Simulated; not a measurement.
# Pd2S2 at 7 levels of theory: results, times and hardware

Pd2S2 has 4 atoms, and is taken here as neutral and with spin multiplicity 3, which need not be its ground state. A run at the RPA@PBE/def2-TZVP level (154 basis functions) finished in 6.5 s, on 4 threads of an Arm Neoverse V1, building on an earlier run. Every run below took under five minutes.

Neighbour distances: Pd–Pd 2.62 Å, Pd–S 2.23 Å. Single points, run with an electronic-structure code. Settings: def2-TZVP (154 functions); unrestricted; no search from other starts; core potential; started from an earlier run. Each one ran with 4 threads of an Arm Neoverse V1.

| Method | Energy (hartree) | Correlation energy (hartree) | Wall time | Notes |
| --- | --- | --- | --- | --- |
| PBE-D4 | −1052.03610 | – | 3.5 s |  |
| r²SCAN-D4 | −1052.35364 | – | 10 s |  |
| HF | −1049.17390 | – | 9.0 s |  |
| HSE06-D4 | −1051.97895 | – | 7.0 s |  |
| PBE0-D4 | −1051.99353 | – | 8.5 s |  |
| ωB97M-V | −1052.06519 | – | 83 s |  |
| RPA@PBE | −1050.99315 | −1.96094 | 6.5 s | 10 frozen orbitals |

No ratio to PBE-D4 is drawn for the higher levels, because of a start from an earlier run. ⟨S²⟩ of the unrestricted determinant reaches 3.03, against 2.00 for a pure spin state.

The RPA@PBE run was launched with `dft run in.yaml --threads 4 --pin off --events-out ev --progress --plain --max-ram 3916MiB`.

Times are wall-clock times, each measured once on a shared host, where other jobs can slow it. The times of the program are those of a development build of December 2026. The results hold for the settings shown, and need not be converged.
